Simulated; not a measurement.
# How long does CCSD(T) take for C4H2F2S?

C4H2F2S (SMILES Fc1csc(F)c1) has 9 atoms, and is taken here as neutral and with spin multiplicity 1. A run at the CCSD(T)/def2-SVP level (112 basis functions) finished in 10 s, on 2 threads of an Intel Xeon Platinum 8375C (Ice Lake). Every run below took under a minute.

Neighbour distances: C–S 1.73 Å, C–F 1.32 Å, C–C 1.36 to 1.42 Å, C–H 1.09 Å. Single points, computed with an electronic-structure code. Hardware for each run: 2 threads of an Intel Xeon Platinum 8375C (Ice Lake).

| Method | Basis | Energy (hartree) | Correlation energy (hartree) | Wall time | Notes |
| --- | --- | --- | --- | --- | --- |
| MP2 | def2-TZVPP (256 functions) | −750.43926 | −1.28527 | 6.6 s | 11 frozen orbitals |
| CCSD(T) | def2-SVP (112 functions) | −749.66270 | −1.07405 | 10 s | 11 frozen orbitals |

No cost ratio is given, since the runs differ in settings.

Another geometry was used too. Neighbour distances: C–S 1.72 to 1.73 Å, C–F 1.33 to 1.34 Å, C–C 1.36 to 1.42 Å, C–H 1.07 Å. Single point, computed with an electronic-structure code. Settings: def2-SVP (112 functions); no search from other starts. r²SCAN-D4 took 1.5 s on 2 threads of an Intel Xeon Platinum 8375C (Ice Lake). Result: energy −750.87969 hartree.

The CCSD(T)/def2-SVP run was launched with `dft run input.yaml --threads 2 --pin off --max-ram 4350MiB --events-out events.jsonl --progress --plain --runs-dir runs`.

Times are wall-clock times, each measured once on a shared host, where other jobs can slow it. The program was a development build of December 2026, and later builds may differ in speed. Unless noted, its times include a search for a lower state from other starts. Results belong to these settings; their convergence is not shown here.
